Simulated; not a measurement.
# How long does CCSD(T) take for CH2BNO?

CH2BNO has 6 atoms, and is taken here with a charge of +1 and with spin multiplicity 2. A run at the CCSD(T)/def2-TZVPP level (152 basis functions) took 96 s, on 2 threads of an Arm Neoverse V1.

Neighbour distances: C–O 1.29 Å, B–O 1.38 Å, C–N 1.15 Å, B–H 1.19 Å. Single points, run with an electronic-structure code. Settings: unrestricted. Each run used 2 threads of an Arm Neoverse V1.

| Method | Basis | Energy (hartree) | Correlation energy (hartree) | Wall time | Notes |
| --- | --- | --- | --- | --- | --- |
| PBE-D4 | def2-TZVPP (152 functions) | −193.52749 | – | 13 s |  |
| r²SCAN-D4 | def2-TZVPP (152 functions) | −193.64412 | – | 31 s |  |
| B3LYP-D4 | def2-TZVPP (152 functions) | −193.75882 | – | 17 s |  |
| PBE0-D4 | def2-TZVPP (152 functions) | −193.51794 | – | 15 s |  |
| ωB97M-V | def2-TZVPP (152 functions) | −193.68330 | – | 48 s |  |
| B2PLYP | def2-TZVPP (152 functions) | −193.59983 | – | 18 s | 4 frozen orbitals |
| MP2 | def2-QZVPP (288 functions) | −193.35237 | −0.64109 | 85 s | 4 frozen orbitals |
| CCSD(T) | def2-TZVPP (152 functions) | −193.35649 | −0.65397 | 96 s | 4 frozen orbitals |

No ratio to PBE-D4/def2-TZVPP is drawn for the higher levels, because of different settings or searches for a lower state.

The CCSD(T)/def2-TZVPP run was launched with `dft run in.yaml --threads 2 --pin off --events-out ev --progress --plain --max-ram 4352MiB`.

Each time is the wall time of a single run on a host shared with other jobs, which makes it rough. The program was a development build of December 2026, and later builds may differ in speed. Unless noted, its times include a search for a lower state from other starts. Results belong to these settings; their convergence is not shown here.
